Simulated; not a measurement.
# C5H3BF6O4: results and run times by method

C5H3BF6O4 has 19 atoms, and is taken here with a charge of +1 and with spin multiplicity 2. A run at the PBE0/def2-SVPD level (374 basis functions) needed 3.1 s, on one NVIDIA H100 GPU and 11 threads of an AMD EPYC 7R13 (Zen 3). Every run below took under ten seconds.

Neighbour distances include: C–F 1.16 to 1.57 Å, C–O 1.34 to 1.41 Å, B–O 1.06 to 1.84 Å, C–C 1.19 to 1.88 Å. No bond of normal length joins C5H3BF5O4 and F, which come within 1.67 Å. The geometry need not be a minimum. Single point, computed with an electronic-structure code. Settings: def2-SVPD (374 functions); unrestricted. PBE0 took 3.1 s on one NVIDIA H100 GPU and 11 threads of an AMD EPYC 7R13 (Zen 3). Result: energy −1114.14976 hartree.

Another geometry was used too. Neighbour distances include: C–F 1.33 Å, C–O 1.26 Å, B–O 1.39 to 1.57 Å, C–C 1.38 to 1.53 Å. Single point with forces, run with an electronic-structure code. Settings: def2-mTZVPP (369 functions); unrestricted. BLYP-D4 took 8.0 s on one NVIDIA H100 GPU and 11 threads of an AMD EPYC 7R13 (Zen 3). Result: energy −1117.26003 hartree.

The PBE0/def2-SVPD run was launched with `dft run in.yaml --threads 11 --pin off --events-out ev --progress --plain --max-ram 166912MiB --backend cuda --devices 0, --max-vram 75GiB`.

Each time is the wall time of a single run on a host shared with other jobs, which makes it rough. The times of the program are those of a development build of December 2026. Unless noted, its times include a search for a lower state from other starts. The results hold for the settings shown, and need not be converged.
